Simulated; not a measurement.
# What PBE and CCSD(T) cost for BH3ClF

BH3ClF has 6 atoms, and is taken here as neutral and with spin multiplicity 1. A run at the CCSD(T)/def2-TZVPP level (146 basis functions) finished in 6.5 s, on 2 threads of an Arm Neoverse V2. Every run below took under ten seconds.

Neighbour distances: B–Cl 1.76 Å, F–H 0.93 Å, B–H 1.19 Å. No bond of normal length joins BH2Cl and HF, which come within 2.37 Å. Single points, computed with an electronic-structure code. Hardware for each run: 2 threads of an Arm Neoverse V2.

| Method | Basis | Energy (hartree) | Correlation energy (hartree) | HOMO–LUMO gap (eV) | Wall time | Notes |
| --- | --- | --- | --- | --- | --- | --- |
| LDA | def2-TZVPP (146 functions) | −584.33631 | – | – | 0.60 s |  |
| PBE-D4 | def2-TZVPP (146 functions) | −586.44979 | – | – | 1.1 s |  |
| B97M-V | def2-TZVPP (146 functions) | −586.63373 | – | – | 5.5 s |  |
| r²SCAN-D4 | def2-TZVPP (146 functions) | −586.68911 | – | – | 2.5 s |  |
| HF | STO-3G (22 functions) | −578.71238 | – | – | 0.10 s |  |
| B3LYP-D4 | def2-TZVPP (146 functions) | −586.81124 | – | – | 1.5 s |  |
| PBE0-D4 | def2-TZVPP (146 functions) | −586.49594 | – | 7.37 | 1.4 s |  |
| ωB97M-V | def2-TZVPP (146 functions) | −586.71128 | – | – | 4.7 s |  |
| B2PLYP | def2-TZVPP (146 functions) | −586.57110 | – | – | 2.5 s | 7 frozen orbitals |
| MP2 | def2-QZVPP (274 functions) | −586.09608 | −0.62161 | – | 7.0 s | 7 frozen orbitals |
| RPA@PBE | def2-TZVPP (146 functions) | −586.35215 | −0.93012 | – | 2.3 s | 7 frozen orbitals |
| CCSD(T) | def2-TZVPP (146 functions) | −586.07666 | −0.62078 | – | 6.5 s | 7 frozen orbitals |

At the same numerical settings on the same kind of machine, B2PLYP/def2-TZVPP took about 2.4 times as long as PBE-D4/def2-TZVPP, RPA@PBE/def2-TZVPP about 2.2 times and CCSD(T)/def2-TZVPP about 6.2 times. No ratio to PBE-D4/def2-TZVPP is drawn for MP2/def2-QZVPP, since the runs differ in settings.

The CCSD(T)/def2-TZVPP run was launched with `dft run in.yaml --threads 2 --pin off --events-out ev --progress --plain --max-ram 4352MiB`.

Each time is the wall time of a single run on a host shared with other jobs, which makes it rough. The times of the program are those of a development build of December 2026. Unless noted, its times include a search for a lower state from other starts. Results belong to these settings; their convergence is not shown here.
